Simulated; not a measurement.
Timings for Si2H3: PBE, CCSDT(Q) and more

Si2H3 has 5 atoms, and is taken here with a charge of +1 and with spin multiplicity 1. A run at the CCSDT(Q)/cc-pVDZ level (51 basis functions) took 45 s, on 1 thread of an Arm Neoverse V2.

Neighbour distances: Si–Si 2.37 Å, Si–H 1.49 to 1.50 Å. Single points, run with an electronic-structure code. Settings: cc-pVDZ (51 functions); unrestricted. Each run used 1 thread of an Arm Neoverse V2.

Method    Energy (hartree)  Correlation energy (hartree)  Wall time  Notes
LDA       −578.03634        –                             0.81 s
PBE       −580.09034        –                             3.1 s
r²SCAN    −580.32808        –                             19 s
HF        −579.25778        –                             1.1 s
B3LYP     −580.43802        –                             2.4 s
PBE0      −580.14528        –                             3.1 s
ωB97M-V   −580.34814        –                             8.0 s
B2PLYP    −580.13977        –                             6.5 s      10 frozen orbitals
MP2       −579.40470        −0.14692                      1.5 s      10 frozen orbitals; also forces
RPA@PBE   −579.57748        −0.35065                      5.0 s      10 frozen orbitals
CCSD(T)   −579.46190        −0.20412                      3.7 s      10 frozen orbitals
CCSDT(Q)  −579.46354        −0.20576                      45 s       10 frozen orbitals

No ratio to PBE is drawn for the higher levels, because of different settings or searches for a lower state. ⟨S²⟩ of the unrestricted determinant reaches 0.40, against 0.00 for a pure spin state. CCSDT(Q) lies 1.64 millihartree below CCSD(T). The T1 diagnostic reaches 0.099, so coupled cluster is less dependable here than usual.

The CCSDT(Q) run was launched with:
    dft run in.yaml --threads 1 --pin off --events-out ev --progress --plain --max-ram 2393MiB

Times are wall-clock times, each measured once on a host shared with other jobs, which makes it rough. The program was a development build of December 2026, and later builds may differ in speed. Unless noted, its times include a search for a lower state from other starts. Results belong to these settings; their convergence is not shown here.
